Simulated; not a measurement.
# How long does r²SCAN take for InSi2H4?

InSi2H4 (SMILES [SiH][In][SiH3]) has 7 atoms, and is taken here as neutral and with spin multiplicity 2. A run at the r²SCAN-D4/def2-SVP level (82 basis functions) finished in 2.3 s, on 1 thread of an AMD EPYC 9R45 (Zen 5). Every run below took under ten seconds.

Neighbour distances: In–Si 2.66 to 2.82 Å, Si–H 1.48 to 1.55 Å. Single points, computed with an electronic-structure code. Settings: unrestricted. Hardware for each run: 1 thread of an AMD EPYC 9R45 (Zen 5).
- r²SCAN-D4 (def2-SVP, 82 functions; no search from other starts; core potential): 2.3 s; energy −771.27504 hartree
- HF (STO-3G, 49 functions): 3.6 s; energy −6256.25641 hartree

No cost ratio is given, since the runs differ in settings.

The r²SCAN-D4/def2-SVP run was launched with `dft run input.yaml --threads 1 --pin off --max-ram 2610MiB --events-out events.jsonl --progress --plain --runs-dir runs`.

Each time is the wall time of a single run on a host shared with other jobs, which makes it rough. The program was a development build of December 2026, and later builds may differ in speed. Unless noted, its times include a search for a lower state from other starts. The results hold for the settings shown, and need not be converged.
